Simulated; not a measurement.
The cost of calculations on Cs8Ca7GeF24

The system is a supercell of composition Cs8Ca7GeF24. A run at the HSE06 level (40 atoms, 1×1×1 shifted k mesh) finished in 93 s, on 8 threads of an Intel Xeon Platinum 8259CL (Cascade Lake). Every run below took under five minutes.

Cell: 40 atoms, edges of 8.989 Å, angles of 90°, 18.16 Å³ per atom. Single points with forces, populations and analysis of states, computed with an electronic-structure code. Settings: a 1×1×1 shifted k mesh; no spin polarisation; symmetry off. Each run used 8 threads of an Intel Xeon Platinum 8259CL (Cascade Lake).

Method  Basis        Gap (eV)  Largest force (eV/Å)  Wall time  Notes
r²SCAN  PAW, 500 eV  5.75      0.038                 21 s       also fields on a grid
HSE06   PAW, 420 eV  6.69      0.024                 93 s

No cost ratio is given, since the runs differ in settings.

The HSE06 run was launched with:
    dft run in.yaml --threads 8 --pin off --max-ram 13300MiB --runs-dir r --events-out ev --progress --plain

Each time is the wall time of a single run on a shared host, where other jobs can slow it. The times of the program are those of a development build of December 2026. Gaps lie between the cell's highest filled and lowest empty level on the k mesh. The 1×1×1 mesh is coarse, and a denser one would cost more. Results belong to these settings; their convergence is not shown here.
